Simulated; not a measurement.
# What HF and r²SCAN cost for CH6O2Sn

CH6O2Sn has 10 atoms, and is taken here as neutral and with spin multiplicity 1. A run at the r²SCAN-D4/def2-SVP level (98 basis functions) finished in 1.3 s, on 2 threads of an Arm Neoverse V2. Every run below took under ten seconds.

Neighbour distances include: Sn–O 2.07 Å, C–O 1.42 Å, Sn–H 1.93 Å, O–H 0.95 to 0.97 Å. No bond of normal length joins CH4O and SnH2O, which come within 2.48 Å. Single points, computed with an electronic-structure code. Each run used 2 threads of an Arm Neoverse V2.

| Method | Basis | Energy (hartree) | Wall time | Notes |
| --- | --- | --- | --- | --- |
| r²SCAN-D4 | def2-SVP (98 functions) | −406.28125 | 1.3 s | no search from other starts; core potential |
| HF | STO-3G (48 functions) | −6151.79499 | 0.30 s |  |

No cost ratio is given, since the runs differ in settings.

The r²SCAN-D4/def2-SVP run was launched with `dft run input.yaml --threads 2 --pin off --max-ram 4350MiB --events-out events.jsonl --progress --plain --runs-dir runs`.

Each time is the wall time of a single run on a shared host, where other jobs can slow it. The program was a development build of December 2026, and later builds may differ in speed. Unless noted, its times include a search for a lower state from other starts. The results hold for the settings shown, and need not be converged.
